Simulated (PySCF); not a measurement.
# What BP86 and PBE0 cost for C6H10N2

C6H10N2 (SMILES C=NCC#CCCN) has 18 atoms, and is taken here as neutral and with spin multiplicity 1. An NMR calculation at the PBE0/pcSseg-1 level (186 basis functions) finished in 26 s in PySCF, on 1 thread of an Arm Neoverse V1. Every run below took under a minute.

Neighbour distances: C–N 1.25 to 1.45 Å, C–C 1.20 to 1.53 Å, N–H 1.01 to 1.02 Å, C–H 1.08 to 1.11 Å. NMR calculations with field gradients, run with PySCF 2.14.0 (with in-house routines). Settings: density fitting. Each one ran with 1 thread of an Arm Neoverse V1.
- BP86 (6-31G*, 132 functions; also a triplet excitation): 27 s; mean C shielding 124.0 ppm, mean H shielding 28.84 ppm, HOMO–LUMO gap 3.98 eV
- PBE0 (pcSseg-1, 186 functions): 26 s; mean C shielding 110.3 ppm, mean H shielding 28.14 ppm, HOMO–LUMO gap 6.57 eV

No ratio is drawn from the two times, since the runs differ in settings.

Times are wall-clock times, each measured once on a host shared with other jobs, which makes it rough. The results hold for the settings shown, and need not be converged.
